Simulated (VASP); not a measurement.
# How long does r²SCAN take for Ir3Rh?

The system is a crystal of composition Ir3Rh. A relaxation of cell and atoms at the r²SCAN level (4 atoms, 6×6×6 k mesh) finished in 4.3 min in VASP, with 1 MPI rank on an Intel Xeon. Every run below took under five minutes.

Starting cell: 4 atoms, space group Pm-3m, edges of 3.840 Å, angles of 90°, 14.16 Å³ per atom. Relaxations of cell and atoms, run with VASP 6.6.1. Settings: no spin polarisation.
- LDA (plane waves to 600 eV with PAW (Ir, Rh_pv); 6×6×6 mesh): 2.1 min with 1 MPI rank on an Intel Xeon Platinum 8259CL (Cascade Lake); relaxed volume 13.75 Å³/atom, no gap
- PBEsol (plane waves to 600 eV with PAW (Ir, Rh_pv); 12×12×12 mesh): 4.7 min with 1 MPI rank on an Intel Xeon Platinum 8375C (Ice Lake); relaxed volume 13.93 Å³/atom, no gap
- r²SCAN (plane waves to 550 eV with PAW (Ir, Rh_pv); 6×6×6 mesh): 4.3 min with 1 MPI rank on an Intel Xeon; relaxed volume 14.14 Å³/atom, no gap

No ratio to LDA is drawn for r²SCAN, since the runs differ in hardware and settings. The time of r²SCAN includes a first relaxation with PBE, which took 57 s.

Each step of the r²SCAN run was launched with `mpirun -np 1 vasp_std > vasp.out`.

Times are wall-clock times, each measured once on a host shared with other jobs, which makes it rough. The results hold for the settings shown, and need not be converged.
